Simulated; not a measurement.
# What PBE and B2PLYP cost for C7H7O

C7H7O (SMILES Cc1ccccc1[O]) has 15 atoms, and is taken here as neutral and with spin multiplicity 2. A run at the B2PLYP/def2-TZVPPD level needed 79 s, on 8 threads of an Intel Xeon at 2.5 GHz (Skylake/Cascade Lake). Every run below took under five minutes.

Neighbour distances: C–O 1.24 Å, C–C 1.37 to 1.49 Å, C–H 1.08 to 1.09 Å. Single points, computed with an electronic-structure code. Settings: def2-TZVPPD; unrestricted. Each one ran with 8 threads of an Intel Xeon at 2.5 GHz (Skylake/Cascade Lake).

| Method | Energy (hartree) | Wall time | Notes |
| --- | --- | --- | --- |
| LDA | −343.23939 | 25 s |  |
| PBE-D4 | −345.86120 | 31 s |  |
| r²SCAN-D4 | −346.09032 | 60 s |  |
| B3LYP-D4 | −346.31059 | 53 s |  |
| PBE0-D4 | −345.88416 | 54 s |  |
| ωB97M-V | −346.14189 | 1.8 min |  |
| B2PLYP | −345.98506 | 79 s | 8 frozen orbitals |

No ratio to PBE-D4 is drawn for the higher levels, because of searches for a lower state.

The B2PLYP run was launched with `dft run input.yaml --threads 8 --pin off --max-ram 22528MiB --backend cpu --events-out ev --progress --plain --runs-dir out`.

Each time is the wall time of a single run on a host shared with other jobs, which makes it rough. The times of the program are those of a development build of December 2026. Unless noted, its times include a search for a lower state from other starts. Results belong to these settings; their convergence is not shown here.
